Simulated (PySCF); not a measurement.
# Timings for C10H7Cl3Si: WP04 and PBE0

C10H7Cl3Si (SMILES Cl[Si](Cl)(Cl)c1cccc2ccccc12) has 21 atoms, and is taken here as neutral and with spin multiplicity 1. An NMR calculation at the PBE0/pcSseg-1 level (301 basis functions) finished in 1.9 min in PySCF, on 1 thread of an Arm Neoverse V1.

Neighbour distances: Si–Cl 2.05 Å, Si–C 1.86 Å, C–C 1.37 to 1.43 Å, C–H 1.09 Å. NMR calculations, computed with PySCF 2.14.0 (with in-house routines). Settings: pcSseg-1 (301 functions); density fitting. Each run used 1 thread of an Arm Neoverse V1.

| Method | Mean C shielding (ppm) | Mean H shielding (ppm) | HOMO–LUMO gap (eV) | Wall time | Notes |
| --- | --- | --- | --- | --- | --- |
| PBE0 | 49.1 | 23.26 | 4.94 | 1.9 min | also field gradients and a triplet excitation |
| WP04 | 37.2 | 23.89 | 4.08 | 1.7 min |  |

No cost ratio is given, since the runs differ in settings.

Times are wall-clock times, each measured once on a shared host, where other jobs can slow it. Results belong to these settings; their convergence is not shown here.
